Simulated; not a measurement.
# NaBiO2 at 2 levels of theory: results, times and hardware

The system is a crystal of composition NaBiO2. A run at the r²SCAN level (8 atoms, 6×6×6 k mesh) needed 43 s, on 1 thread of an Arm Neoverse V1. Every run below took under five minutes.

Starting cell: 8 atoms, space group C2/c, edges of 5.098, 5.098 and 5.896 Å, angles of 115.5°, 115.5° and 88.8°, 15.28 Å³ per atom. Relaxation of cell and atoms, computed with an electronic-structure code. Settings: plane waves to 420 eV with PAW; a 4×4×4 k mesh; no spin polarisation. PBE took 90 s on 1 thread of an Arm Neoverse N1. Result: relaxed volume 16.13 Å³/atom, gap 1.23 eV.

Another cell: 8 atoms, space group C2/c, edges of 5.140, 5.140 and 5.781 Å, angles of 114.7°, 114.7° and 91°, 15.33 Å³ per atom. Single point with forces and stress, computed with an electronic-structure code. Settings: plane waves to 500 eV with PAW; a 6×6×6 k mesh; no spin polarisation. r²SCAN took 43 s on 1 thread of an Arm Neoverse V1. Result: gap 1.68 eV, pressure 10.5 GPa, largest force 2.033 eV/Å.

The forces show that the atoms are well away from equilibrium.

The r²SCAN run was launched with `dft run input.yaml --threads 1 --pin off --max-ram 2560MiB --backend cpu --events-out ev --progress --plain --runs-dir out`.

Each time is the wall time of a single run on a shared host, where other jobs can slow it. The times of the program are those of a development build of December 2026. Gaps are read on the k mesh, which can miss the band edges. Results belong to these settings; their convergence is not shown here.
